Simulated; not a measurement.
# How long does r²SCAN50 take for Ga2H4S2F2?

Ga2H4S2F2 has 10 atoms, and is taken here with a charge of +1 and with spin multiplicity 2. A run at the r²SCAN50-D3(BJ)/def2-mTZVPP level (194 basis functions) needed 20 s, on 4 threads of an Arm Neoverse V2. Every run below took under five minutes.

Neighbour distances: Ga–S 2.39 Å, Ga–F 1.77 Å, Ga–H 1.55 Å, S–H 1.35 Å. Single point with forces, run with an electronic-structure code. Settings: def2-mTZVPP (194 functions); unrestricted; no search from other starts. r²SCAN50-D3(BJ) took 20 s on 4 threads of an Arm Neoverse V2. Result: energy −4847.76685 hartree.

Another geometry was used too. Neighbour distances: Ga–S 2.31 to 2.45 Å, Ga–F 1.74 to 1.96 Å, Ga–H 1.42 to 1.45 Å, S–H 1.30 to 1.37 Å. The geometry need not be a minimum. Single point, run with an electronic-structure code. Settings: def2-SVP (148 functions); restricted open-shell. B97 took 74 s on 4 threads of an Arm Neoverse V2. Result: energy −4846.70093 hartree.

The r²SCAN50-D3(BJ)/def2-mTZVPP run was launched with `dft run in.yaml --threads 4 --pin off --events-out ev --progress --plain --max-ram 11315MiB`.

Times are wall-clock times, each measured once on a shared host, where other jobs can slow it. The times of the program are those of a development build of December 2026. Unless noted, its times include a search for a lower state from other starts. Results belong to these settings; their convergence is not shown here.
